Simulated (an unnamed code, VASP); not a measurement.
# What HSE06 cost for Sr32HO32

The system is a supercell of composition Sr32HO32. A run at the HSE06 level (65 atoms, 1×1×1 shifted k mesh) took 53 s in the unnamed code, on one NVIDIA GB300 GPU and 8 threads of an Arm Neoverse V2.

Cell: 65 atoms, edges of 10.245 Å, angles of 90°, 16.55 Å³ per atom. Single point with forces, populations and analysis of states, run with the unnamed code. Settings: plane waves to 420 eV with PAW; a 1×1×1 shifted k mesh; spin-polarised; symmetry off. HSE06 took 53 s on one NVIDIA GB300 GPU and 8 threads of an Arm Neoverse V2. Result: gap 2.44 eV, largest force 0.096 eV/Å, net moment 1.00 μB.

The cell is the same as above. Single point with forces, stress and populations, run with VASP 6.6.1. Settings: plane waves to 520 eV with PAW (H, O, Sr_sv); a 1×1×1 shifted k mesh; spin-polarised; symmetry off. PBEsol result: gap 0.90 eV, pressure 1.0 GPa, largest force 0.021 eV/Å, net moment 1.00 μB.

The HSE06 run was launched with `dft run in.yaml --threads 8 --pin off --max-ram 118750MiB --runs-dir r --events-out ev --progress --plain --backend cuda --devices 0,`.

Times are wall-clock times, each measured once on a host shared with other jobs, which makes it rough. Other jobs may have used the GPU too. The unnamed code was a development build of December 2026, and later builds may differ in speed. With spin, its times can include a search for a lower state. Gaps lie between the cell's highest filled and lowest empty level on the k mesh. The results hold for the settings shown, and need not be converged.
